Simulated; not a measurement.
# Sn4SF6: results and run times by method

The system is a crystal of composition Sn4SF6. A run at the HSE06 level (11 atoms, 4×4×4 k mesh) needed 2.8 min, on 8 threads of an Arm Neoverse V2. Every run below took under five minutes.

Cell: 11 atoms, space group R3, edges of 5.928 Å, angles of 93.9°, 18.80 Å³ per atom. Single points with forces, stress and bands on a path, computed with an electronic-structure code. Settings: a 4×4×4 k mesh; no spin polarisation. Each one ran with 8 threads of an Arm Neoverse V2.

| Method | Basis | Gap (eV) | Pressure (GPa) | Largest force (eV/Å) | Wall time | Notes |
| --- | --- | --- | --- | --- | --- | --- |
| PBE | PAW, 420 eV | 2.55 | 4.0 | 0.442 | 7.0 s |  |
| r²SCAN | PAW, 500 eV | 2.87 | 1.0 | 0.022 | 7.6 s | also fields on a grid |
| HSE06 | PAW, 420 eV | 3.35 | 1.8 | 0.082 | 2.8 min |  |
| PBE0 | PAW, 420 eV | 4.04 | 1.7 | 0.085 | 2.9 min |  |

No ratio to PBE is drawn for r²SCAN, HSE06 or PBE0, since the runs differ in settings. From PBE to HSE06 the gap goes from 2.55 to 3.35 eV.

Starting cell: 11 atoms, space group R3, edges of 6.082 Å, angles of 91.3°, 20.44 Å³ per atom. Relaxation of cell and atoms, computed with an electronic-structure code. Settings: plane waves to 500 eV with PAW; a 4×4×4 k mesh; no spin polarisation. r²SCAN+rVV10 took 76 s on 8 threads of an Arm Neoverse V2. Result: relaxed volume 18.80 Å³/atom, gap 2.83 eV.

The HSE06 run was launched with `dft run input.yaml --threads 8 --pin off --max-ram 11059MiB --backend cpu --events-out ev --progress --plain --runs-dir out`.

Each time is the wall time of a single run on a host shared with other jobs, which makes it rough. The times of the program are those of a development build of December 2026. Gaps are read on the k mesh, which can miss the band edges. Results belong to these settings; their convergence is not shown here.
